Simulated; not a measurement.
# NbVN2 at 2 levels of theory: results, times and hardware

The system is a crystal of composition NbVN2. A run at the r²SCAN level (4 atoms, 7×7×7 k mesh) needed 25 s, on 2 threads of an Arm Neoverse V1.

Cell: 4 atoms, space group R-3m, edges of 5.255 Å, angles of 33.7°, 9.96 Å³ per atom. Single points with forces and stress, run with an electronic-structure code. Settings: spin-polarised.
- PBE (plane waves to 420 eV with PAW; 6×6×6 mesh; also populations): 62 s on 1 thread of an Intel Xeon at 2.7 GHz; no gap, pressure −4.6 GPa, largest force 0.181 eV/Å, net moment 0.39 μB
- r²SCAN (plane waves to 500 eV with PAW; 7×7×7 mesh; also bands on a path and fields on a grid): 25 s on 2 threads of an Arm Neoverse V1; no gap, pressure −0.7 GPa, largest force 0.577 eV/Å, net moment 1.33 μB

No cost ratio is given, since the runs differ in hardware and settings.

The r²SCAN run was launched with `dft run input.yaml --threads 2 --pin off --max-ram 5632MiB --backend cpu --events-out ev --progress --plain --runs-dir out`.

Times are wall-clock times, each measured once on a host shared with other jobs, which makes it rough. The program was a development build of December 2026, and later builds may differ in speed. With spin, its times can include a search for a lower state. Some runs may not have reached the lowest state. Results belong to these settings; their convergence is not shown here.
